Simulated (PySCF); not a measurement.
# The cost of calculations on C5H10O2Se

C5H10O2Se (SMILES CC(C)[Se]COC=O) has 18 atoms, and is taken here as neutral and with spin multiplicity 1. A run at the B3LYP/def2-SVP level (180 basis functions) took 14 s in PySCF, on 1 thread of an Arm Neoverse V1. Every run below took under a minute.

Neighbour distances: C–Se 1.98 to 2.01 Å, C–O 1.20 to 1.41 Å, C–C 1.52 Å, C–H 1.09 to 1.10 Å. Single point, computed with PySCF 2.14.0 (with in-house routines). Settings: def2-SVP (180 functions); density fitting; continuum solvent, cyclohexane. B3LYP took 14 s on 1 thread of an Arm Neoverse V1. Result: energy −2748.03621 hartree, HOMO–LUMO gap 5.68 eV, dipole 1.42 D.

The geometry is the same as above. NMR calculation, computed with PySCF 2.14.0 (with in-house routines). Settings: pcSseg-1 (210 functions); density fitting; continuum solvent, cyclohexane. KT2 took 28 s on 1 thread of an Arm Neoverse V1. Result: mean C shielding 117.5 ppm, mean H shielding 28.33 ppm, HOMO–LUMO gap 3.97 eV.

Each time is the wall time of a single run on a host shared with other jobs, which makes it rough. Results belong to these settings; their convergence is not shown here.
